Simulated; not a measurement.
# How long does PBE0 take for Sn9O?

Sn9O has 10 atoms, and is taken here with a charge of +1 and with spin multiplicity 2. A run at the PBE0-D4/def2-SVP level (248 basis functions) took 18 s, on 4 threads of an AMD EPYC 9R45 (Zen 5). Every run below took under a minute.

Neighbour distances: Sn–Sn 2.92 to 3.35 Å, Sn–O 2.00 to 2.07 Å. Single points, computed with an electronic-structure code. Settings: def2-SVP (248 functions); unrestricted; no search from other starts; core potential. Hardware for each run: 4 threads of an AMD EPYC 9R45 (Zen 5).
- PBE-D4 (started from an earlier run): 6.0 s; energy −2004.01223 hartree
- PBE0-D4: 18 s; energy −2004.03934 hartree

No ratio is drawn from the two times, since the runs differ in settings.

The PBE0-D4 run was launched with `dft run in.yaml --threads 4 --pin off --events-out ev --progress --plain --max-ram 6963MiB`.

Each time is the wall time of a single run on a shared host, where other jobs can slow it. The program was a development build of December 2026, and later builds may differ in speed. The results hold for the settings shown, and need not be converged.
